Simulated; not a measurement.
# What r²SCAN and PBE0 cost for SnSi2H3O

SnSi2H3O has 7 atoms, and is taken here with a charge of −1 and with spin multiplicity 3, which need not be its ground state. A run at the PBE0/def2-TZVPD level (209 basis functions) finished in 38 s, on 2 threads of an AMD EPYC (Zen 3).

Neighbour distances: Sn–Si 2.46 to 2.68 Å, Si–Si 2.56 Å, Si–O 1.73 to 1.74 Å, Si–H 1.52 Å. Single point, run with an electronic-structure code. Settings: def2-TZVPD (209 functions); unrestricted; core potential. PBE0 took 38 s on 2 threads of an AMD EPYC (Zen 3). Result: energy −870.10972 hartree.

Another geometry was used too. Neighbour distances: Sn–Si 2.39 to 2.54 Å, Si–Si 2.69 Å, Si–O 1.65 to 1.67 Å, Si–H 1.48 Å. Single point, computed with an electronic-structure code. Settings: def2-SVPD (127 functions); unrestricted; no search from other starts; core potential. r²SCAN-D4 took 16 s on 2 threads of an AMD EPYC (Zen 3). Result: energy −870.10380 hartree.

The PBE0/def2-TZVPD run was launched with `dft run input.yaml --threads 2 --pin off --max-ram 4350MiB --events-out events.jsonl --progress --plain --runs-dir runs`.

Each time is the wall time of a single run on a shared host, where other jobs can slow it. The times of the program are those of a development build of December 2026. Unless noted, its times include a search for a lower state from other starts. Results belong to these settings; their convergence is not shown here.
